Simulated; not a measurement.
Cs3LiBr4 at 2 levels of theory: results, times and hardware

The system is a crystal of composition Cs3LiBr4. A relaxation of cell and atoms at the r²SCAN+rVV10 level (8 atoms, 6×6×6 k mesh) finished in 6.1 min, on 4 threads of an Arm Neoverse V1.

Starting cell: 8 atoms, space group R3m, edges of 18.423 Å, angles of 16.2°, 53.16 Å³ per atom. Relaxation of cell and atoms, computed with an electronic-structure code. Settings: plane waves to 500 eV with PAW; a 6×6×6 k mesh; no spin polarisation. r²SCAN+rVV10 took 6.1 min on 4 threads of an Arm Neoverse V1. Result: relaxed volume 51.94 Å³/atom, gap 4.01 eV.

Starting cell: 8 atoms, space group P1, edges of 18.196, 18.188 and 18.174 Å, angles of 16.4°, 16.6° and 16.2°, 52.16 Å³ per atom. Relaxation of cell and atoms, run with an electronic-structure code. Settings: plane waves to 420 eV with PAW; a 4×4×4 k mesh; no spin polarisation. PBEsol took 7.1 min on 4 threads of an Arm Neoverse V1. Result: relaxed volume 41.42 Å³/atom, gap 3.85 eV.

The r²SCAN+rVV10 run was launched with:
    dft run input.yaml --threads 4 --pin off --max-ram 4608MiB --backend cpu --events-out ev --progress --plain --runs-dir out

Times are wall-clock times, each measured once on a host shared with other jobs, which makes it rough. The times of the program are those of a development build of December 2026. Gaps are read on the k mesh, which can miss the band edges. Results belong to these settings; their convergence is not shown here.
